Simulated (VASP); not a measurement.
# The cost of calculations on Al32SnP31

The system is a supercell of composition Al32SnP31. A run at the HSE06 level (64 atoms, 1×1×1 k mesh) needed 16 min in VASP, on one NVIDIA H100 GPU and 4 MPI ranks on an AMD EPYC 7R13 (Zen 3).

Cell: 64 atoms, edges of 10.940 Å, angles of 90°, 20.46 Å³ per atom. Single points with forces, stress and populations, run with VASP 6.6.1. Settings: plane waves to 400 eV with PAW (Al, P, Sn_d); a 1×1×1 k mesh; spin-polarised.

| Method | Gap (eV) | Pressure (GPa) | Largest force (eV/Å) | Net moment (μB) | Wall time | Hardware | Notes |
| --- | --- | --- | --- | --- | --- | --- | --- |
| PBEsol | – | 1.5 | 0.231 | 0.90 | 8.7 min | 1 MPI rank, Intel Xeon Platinum 8259CL (Cascade Lake) |  |
| HSE06 | 0.79 | 1.5 | 0.159 | 1.00 | 16 min | 1 × NVIDIA H100 + 4 MPI ranks, AMD EPYC 7R13 (Zen 3) | PRECFOCK = Fast; also fields on a grid |

No cost ratio is given, since the runs differ in hardware and settings. The time of HSE06 includes a first step with PBE, which took 4.5 min.

Each step of the HSE06 run was launched with `mpirun -np 4 vasp_gam > vasp.out`.

Times are wall-clock times, each measured once on a shared host, where other jobs can slow it. Other jobs may have used the GPU too. Gaps lie between the cell's highest filled and lowest empty level on the k mesh. The results hold for the settings shown, and need not be converged.
